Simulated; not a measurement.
C3H5NSSi at 11 levels of theory: results, times and hardware

C3H5NSSi (SMILES C#CN1CS[SiH2]1) has 11 atoms, and is taken here as neutral and with spin multiplicity 1. A run at the CCSD(T)/def2-TZVPP level (278 basis functions) took 4.2 min, on 4 threads of an Arm Neoverse V1. Every run below took under five minutes.

Neighbour distances include: Si–S 2.13 Å, C–S 1.84 Å, Si–N 1.74 Å, C–N 1.33 to 1.46 Å. Single points, computed with an electronic-structure code. Each one ran with 4 threads of an Arm Neoverse V1.

Method      Basis                       Energy (hartree)  Correlation energy (hartree)  HOMO–LUMO gap (eV)  Dipole (D)  Wall time  Notes
BLYP-D4     def2-TZVPP (278 functions)  −859.75102        –                             3.70                –           2.9 s
revPBE-D4   def2-TZVPP (278 functions)  −859.64771        –                             3.76                –           2.9 s
B97M-V      def2-TZVPP (278 functions)  −859.61560        –                             4.18                –           14 s
r²SCAN-D4   def2-TZVPP (278 functions)  −859.64379        –                             4.23                0.04        7.0 s      also forces
HSE06-D4    def2-TZVPP (278 functions)  −859.31620        –                             4.99                –           4.7 s
PBE0-D4     def2-TZVPP (278 functions)  −859.34001        –                             5.76                –           4.4 s
r²SCAN0-D4  def2-TZVPP (278 functions)  −859.61508        –                             6.09                –           7.5 s
B2PLYP      def2-TZVPP (278 functions)  −859.40485        –                             –                   –           8.5 s      14 frozen orbitals
MP2         def2-QZVPP (518 functions)  −858.51815        −1.02332                      –                   –           32 s       14 frozen orbitals
RPA@PBE     def2-TZVPP (278 functions)  −858.95886        −1.56066                      –                   –           9.0 s      14 frozen orbitals
CCSD(T)     def2-TZVPP (278 functions)  −858.51218        −1.04495                      –                   –           4.2 min    14 frozen orbitals

At the same numerical settings on the same kind of machine, B2PLYP/def2-TZVPP took about 2.9 times as long as BLYP-D4/def2-TZVPP, RPA@PBE/def2-TZVPP about 3.1 times and CCSD(T)/def2-TZVPP about 87 times. No ratio to BLYP-D4/def2-TZVPP is drawn for r²SCAN-D4/def2-TZVPP or MP2/def2-QZVPP, since the runs differ in settings.

The CCSD(T)/def2-TZVPP run was launched with:
    dft run in.yaml --threads 4 --pin off --events-out ev --progress --plain --max-ram 10444MiB

Times are wall-clock times, each measured once on a shared host, where other jobs can slow it. The times of the program are those of a development build of December 2026. Unless noted, its times include a search for a lower state from other starts. The results hold for the settings shown, and need not be converged.
